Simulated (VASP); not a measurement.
How long does r²SCAN take for SrSbO3?

The system is a crystal of composition SrSbO3. A relaxation of cell and atoms at the r²SCAN-D4 level (5 atoms, 6×6×6 k mesh) took 4.0 min in VASP, with 1 MPI rank on an Intel Xeon. Every run below took under five minutes.

Starting cell: 5 atoms, space group Pm-3m, edges of 4.209 Å, angles of 90°, 14.91 Å³ per atom. Relaxations of cell and atoms, run with VASP 6.6.1. Settings: plane waves to 600 eV with PAW (O, Sb, Sr_sv); no spin polarisation.

Method     k mesh  Relaxed volume (Å³/atom)  Gap (eV)  Wall time  Hardware
LDA        5×5×5   14.15                     none      26 s       1 MPI rank, Intel Xeon Platinum 8488C (Sapphire Rapids)
PBEsol     6×6×6   14.50                     none      73 s       1 MPI rank, Intel Xeon
r²SCAN-D4  6×6×6   14.43                     none      4.0 min    1 MPI rank, Intel Xeon

No ratio to LDA is drawn for r²SCAN-D4, since the runs differ in hardware and settings. The cell relaxes to 14.43 Å³ per atom with r²SCAN-D4, against 14.50 with PBEsol. The time of r²SCAN-D4 includes a first step with PBE, which took 23 s.

Each step of the r²SCAN-D4 run was launched with:
    mpirun -np 1 vasp_std > vasp.out

Each time is the wall time of a single run on a host shared with other jobs, which makes it rough. Results belong to these settings; their convergence is not shown here.
